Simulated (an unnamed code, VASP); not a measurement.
# AgSn2: results and run times by method

The system is a crystal of composition AgSn2. A run at the HSE06 level (3 atoms, 3×3×2 k mesh) finished in 3.8 min in VASP, with 1 MPI rank on an Intel Xeon.

Cell: 3 atoms, space group C2/m, edges of 3.979, 3.979 and 4.784 Å, angles of 90°, 90° and 63°, 22.51 Å³ per atom. Single point with forces, stress and fields on a grid, run with VASP 6.6.1. Settings: plane waves to 400 eV with PAW (Ag, Sn_d); a 3×3×2 k mesh; no spin polarisation. HSE06 took 3.8 min with 1 MPI rank on an Intel Xeon. Result: no gap, pressure 10.1 GPa, largest force 1.553 eV/Å.

The forces show that the atoms are well away from equilibrium. The time of HSE06 includes a first step with PBE, which took 6.4 s.

The cell is the same as above. Single point with forces, stress and fields on a grid, run with the unnamed code. Settings: plane waves to 420 eV with PAW; a 5×5×4 k mesh; no spin polarisation. PBE result: no gap, pressure 13.2 GPa, largest force 1.788 eV/Å.

The forces show that the atoms are well away from equilibrium.

Each step of the HSE06 run was launched with `mpirun -np 1 vasp_std > vasp.out`.

Each time is the wall time of a single run on a shared host, where other jobs can slow it. The 3×3×2 mesh is coarse, and a denser one would cost more. The results hold for the settings shown, and need not be converged.
